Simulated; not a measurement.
How long does HSE06 take for KGa47N48?

The system is a supercell of composition KGa47N48. A relaxation of the atoms at the HSE06 level (96 atoms, 1×1×1 shifted k mesh) took 2.9 min, on one NVIDIA GB200 GPU and 8 threads of an Arm Neoverse V2.

Starting cell: 96 atoms, edges of 9.548, 11.025 and 10.371 Å, angles of 90°, 11.37 Å³ per atom. Relaxation of the atoms, computed with an electronic-structure code. Further output: populations and analysis of states. Settings: plane waves to 420 eV with PAW; a 1×1×1 shifted k mesh; spin-polarised; symmetry off. HSE06 took 2.9 min on one NVIDIA GB200 GPU and 8 threads of an Arm Neoverse V2. Result: gap 1.53 eV.

At one k point in this cell, the results of HSE06 may be off.

Starting cell: 96 atoms, edges of 9.548, 11.025 and 10.371 Å, angles of 90°, 11.37 Å³ per atom. Its atoms' positions may differ from those above. Relaxation of the atoms, computed with an electronic-structure code. Further output: populations. Settings: plane waves to 420 eV with PAW; a 1×1×1 shifted k mesh; spin-polarised; symmetry off. PBEsol took 12 s on one NVIDIA GB200 GPU and 8 threads of an Arm Neoverse V2. Result: gap 0.12 eV, net moment 2.00 μB.

The HSE06 run was launched with:
    dft run in.yaml --threads 8 --pin off --max-ram 118750MiB --runs-dir r --events-out ev --progress --plain --backend cuda --devices 0, --max-vram 170GiB

Times are wall-clock times, each measured once on a host shared with other jobs, which makes it rough. Other jobs may have used the GPU too. The program was a development build of December 2026, and later builds may differ in speed. With spin, its times can include a search for a lower state. Gaps lie between the cell's highest filled and lowest empty level on the k mesh. Some runs may not have reached the lowest state. Results belong to these settings; their convergence is not shown here.
